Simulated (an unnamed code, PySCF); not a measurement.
# C6H8FP at 4 levels of theory: results, times and hardware

C6H8FP (SMILES Cc1cp(C)cc1F) has 16 atoms, and is taken here as neutral and with spin multiplicity 1. A run at the CCSD(T)/def2-SVP level (156 basis functions) finished in 53 s in the unnamed code, on 4 threads of an Arm Neoverse V1.

Neighbour distances: C–P 1.80 to 1.86 Å, C–F 1.34 Å, C–C 1.36 to 1.49 Å, C–H 1.09 to 1.10 Å. Single points, run with the unnamed code. Hardware for each run: 4 threads of an Arm Neoverse V1.

| Method | Basis | Energy (hartree) | Correlation energy (hartree) | Wall time | Notes |
| --- | --- | --- | --- | --- | --- |
| MP2 | def2-TZVPP (371 functions) | −673.52659 | −1.37601 | 14 s | 12 frozen orbitals |
| CCSD(T) | def2-SVP (156 functions) | −672.86244 | −1.21351 | 53 s | 12 frozen orbitals |

No cost ratio is given, since the runs differ in settings.

Another geometry was used too. Neighbour distances: C–P 1.80 to 1.86 Å, C–F 1.35 Å, C–C 1.34 to 1.49 Å, C–H 1.08 to 1.09 Å. NMR calculation with field gradients, computed with PySCF 2.14.0 (with in-house routines). Settings: pcSseg-1 (183 functions); density fitting; PBE0. Result: mean C shielding 84.4 ppm, mean H shielding 28.78 ppm, HOMO–LUMO gap 5.53 eV.

Neighbour distances: C–P 1.80 to 1.86 Å, C–F 1.35 Å, C–C 1.34 to 1.49 Å, C–H 1.08 to 1.09 Å. Single point, run with the unnamed code. Settings: def2-SVP (156 functions); no search from other starts. r²SCAN-D4 took 2.4 s on 4 threads of an Arm Neoverse V1. Result: energy −674.06183 hartree.

The CCSD(T)/def2-SVP run was launched with `dft run input.yaml --threads 4 --pin off --max-ram 7830MiB --events-out events.jsonl --progress --plain --runs-dir runs`.

Each time is the wall time of a single run on a shared host, where other jobs can slow it. The times of the unnamed code are those of a development build of December 2026. Unless noted, its times include a search for a lower state from other starts. Results belong to these settings; their convergence is not shown here.
